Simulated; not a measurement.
# BeTe3: results and run times by method

The system is a crystal of composition BeTe3. A run at the r²SCAN level (8 atoms, 6×6×6 k mesh) took 60 s, on 1 thread of an Intel Xeon 6975P-C (Granite Rapids). Every run below took under five minutes.

Cell: 8 atoms, space group P-42_1m, edges of 5.709, 5.709 and 8.288 Å, angles of 90°, 33.76 Å³ per atom. Single points with forces and stress, computed with an electronic-structure code. Settings: no spin polarisation. Hardware for each run: 1 thread of an Intel Xeon 6975P-C (Granite Rapids).

| Method | Basis | k mesh | Gap (eV) | Pressure (GPa) | Largest force (eV/Å) | Wall time |
| --- | --- | --- | --- | --- | --- | --- |
| PBE | PAW, 420 eV | 4×4×4 | 0.17 | 0.0 | 0.005 | 12 s |
| r²SCAN | PAW, 500 eV | 6×6×6 | 0.36 | −0.6 | 0.222 | 60 s |

No cost ratio is given, since the runs differ in settings.

The r²SCAN run was launched with `dft run input.yaml --threads 1 --pin off --max-ram 2560MiB --backend cpu --events-out ev --progress --plain --runs-dir out`.

Each time is the wall time of a single run on a host shared with other jobs, which makes it rough. The program was a development build of December 2026, and later builds may differ in speed. Gaps are read on the k mesh, which can miss the band edges. The results hold for the settings shown, and need not be converged.
